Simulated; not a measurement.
# How long does CCSD(T) take for C5H9BO?

C5H9BO (SMILES BC1CCC1C=O) has 16 atoms, and is taken here as neutral and with spin multiplicity 1. A run at the CCSD(T)/def2-SVP level (143 basis functions) finished in 60 s, on 2 threads of an Arm Neoverse V2.

Neighbour distances include: C–O 1.20 Å, C–C 1.50 to 1.57 Å, B–C 1.56 Å, C–H 1.10 to 1.13 Å. Single points, computed with an electronic-structure code. Hardware for each run: 2 threads of an Arm Neoverse V2.

| Method | Basis | Energy (hartree) | Correlation energy (hartree) | Wall time | Notes |
| --- | --- | --- | --- | --- | --- |
| MP2 | def2-TZVPP (343 functions) | −295.32992 | −1.15567 | 19 s | 7 frozen orbitals |
| CCSD(T) | def2-SVP (143 functions) | −294.88987 | −1.04467 | 60 s | 7 frozen orbitals |

No ratio is drawn from the two times, since the runs differ in settings.

Another geometry was used too. Neighbour distances include: C–O 1.20 Å, C–C 1.49 to 1.56 Å, B–C 1.56 Å, C–H 1.09 to 1.11 Å. Single point, computed with an electronic-structure code. Settings: def2-SVP (143 functions); no search from other starts. r²SCAN-D4 took 3.9 s on 2 threads of an Arm Neoverse V2. Result: energy −295.55305 hartree, HOMO–LUMO gap 3.70 eV.

The CCSD(T)/def2-SVP run was launched with `dft run input.yaml --threads 2 --pin off --max-ram 5220MiB --events-out events.jsonl --progress --plain --runs-dir runs`.

Times are wall-clock times, each measured once on a shared host, where other jobs can slow it. The program was a development build of December 2026, and later builds may differ in speed. Unless noted, its times include a search for a lower state from other starts. The results hold for the settings shown, and need not be converged.
